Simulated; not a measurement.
# Timings for CH5AlCl2Si: r²SCAN, CCSD(T) and more

CH5AlCl2Si (SMILES C[SiH2][Al]([Cl])[Cl]) has 10 atoms, and is taken here as neutral and with spin multiplicity 1. A run at the CCSD(T)/def2-SVP level (111 basis functions) finished in 5.7 s, on 2 threads of an Arm Neoverse V2. Every run below took under a minute.

Neighbour distances include: Al–Cl 2.11 Å, Al–Si 2.43 Å, Si–C 1.89 Å, Si–H 1.50 Å. Single points, computed with an electronic-structure code. Each one ran with 2 threads of an Arm Neoverse V2.
- PBE0 (def2-TZVPD, 260 functions; also forces): 11 s; energy −1493.06250 hartree, HOMO–LUMO gap 6.23 eV, dipole 2.38 D
- MP2 (def2-TZVPP, 269 functions; 21 frozen orbitals): 5.7 s; energy −1491.59918 hartree, correlation energy −0.74727 hartree
- CCSD(T) (def2-SVP, 111 functions; 21 frozen orbitals): 5.7 s; energy −1490.94843 hartree, correlation energy −0.64225 hartree

No ratio to PBE0/def2-TZVPD is drawn for MP2/def2-TZVPP or CCSD(T)/def2-SVP, since the runs differ in settings.

Another geometry was used too. Neighbour distances include: Al–Cl 2.04 Å, Al–Si 2.43 Å, Si–C 1.91 Å, Si–H 1.48 Å. Single point, computed with an electronic-structure code. Settings: def2-SVP (111 functions); no search from other starts. r²SCAN-D4 took 1.9 s on 2 threads of an Arm Neoverse V2. Result: energy −1492.96675 hartree.

The CCSD(T)/def2-SVP run was launched with `dft run input.yaml --threads 2 --pin off --max-ram 4350MiB --events-out events.jsonl --progress --plain --runs-dir runs`.

Each time is the wall time of a single run on a shared host, where other jobs can slow it. The program was a development build of December 2026, and later builds may differ in speed. Unless noted, its times include a search for a lower state from other starts. The results hold for the settings shown, and need not be converged.
